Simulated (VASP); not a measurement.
# How long does r²SCAN take for HoBi?

The system is a crystal of composition HoBi. A run at the r²SCAN level (2 atoms, 7×7×7 k mesh) finished in 5.3 min in VASP, with 1 MPI rank on an Intel Xeon Platinum 8375C (Ice Lake).

Cell: 2 atoms, space group Pm-3m, edges of 3.883 Å, angles of 90°, 29.27 Å³ per atom. Single points with populations, computed with VASP 6.6.1. Settings: a 7×7×7 k mesh; spin-polarised.

| Method | Basis | Gap (eV) | Pressure (GPa) | Net moment (μB) | Wall time | Hardware | Notes |
| --- | --- | --- | --- | --- | --- | --- | --- |
| LDA | PAW (Bi_d, Ho), 600 eV | none | −2.7 | 3.50 | 78 s | 1 MPI rank, Intel Xeon Platinum 8375C (Ice Lake) | also fields on a grid |
| PBE | PAW (Bi_d, Ho), 520 eV | none | 2.3 | 3.49 | 68 s | 1 MPI rank, Intel Xeon Platinum 8559C (Emerald Rapids) |  |
| r²SCAN | PAW (Bi_d, Ho), 800 eV | none | 2.0 | 3.50 | 5.3 min | 1 MPI rank, Intel Xeon Platinum 8375C (Ice Lake) |  |

No ratio to PBE is drawn for r²SCAN, since the runs differ in hardware and settings. The time of r²SCAN includes a first step with PBE, which took 1.8 min.

The starting cell is the same as above. Relaxation of cell and atoms, run with VASP 6.6.1. Further output: populations. Settings: plane waves to 600 eV with PAW (Bi_d, Ho); a 7×7×7 k mesh; spin-polarised. LAK took 41 min with 1 MPI rank on an Intel Xeon Platinum 8259CL (Cascade Lake). Result: relaxed volume 31.96 Å³/atom, no gap, net moment 3.46 μB.

Each step of the r²SCAN run was launched with `mpirun -np 1 vasp_std > vasp.out`.

Times are wall-clock times, each measured once on a host shared with other jobs, which makes it rough. Some runs may not have reached the lowest state. Results belong to these settings; their convergence is not shown here.
